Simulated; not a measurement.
How long does r²SCAN take for BSi3NH10?

BSi3NH10 (SMILES B[Si](N)([SiH3])[SiH3]) has 15 atoms, and is taken here as neutral and with spin multiplicity 1. A run at the r²SCAN-D4/def2-SVP level (132 basis functions) finished in 4.8 s, on 2 threads of an Intel Xeon at 2.5 GHz (Skylake/Cascade Lake).

Neighbour distances include: Si–Si 2.34 to 2.36 Å, Si–N 1.75 Å, B–Si 1.94 Å, Si–H 1.46 to 1.47 Å. Single points, run with an electronic-structure code. Hardware for each run: 2 threads of an Intel Xeon at 2.5 GHz (Skylake/Cascade Lake).

Method     Basis                     Energy (hartree)  HOMO–LUMO gap (eV)  Wall time  Notes
r²SCAN-D4  def2-SVP (132 functions)  −953.59398        2.56                4.8 s      no search from other starts
HF         STO-3G (47 functions)     −940.75433        –                   0.76 s

No ratio is drawn from the two times, since the runs differ in settings.

The r²SCAN-D4/def2-SVP run was launched with:
    dft run input.yaml --threads 2 --pin off --max-ram 5220MiB --events-out events.jsonl --progress --plain --runs-dir runs

Times are wall-clock times, each measured once on a host shared with other jobs, which makes it rough. The times of the program are those of a development build of December 2026. Unless noted, its times include a search for a lower state from other starts. The results hold for the settings shown, and need not be converged.
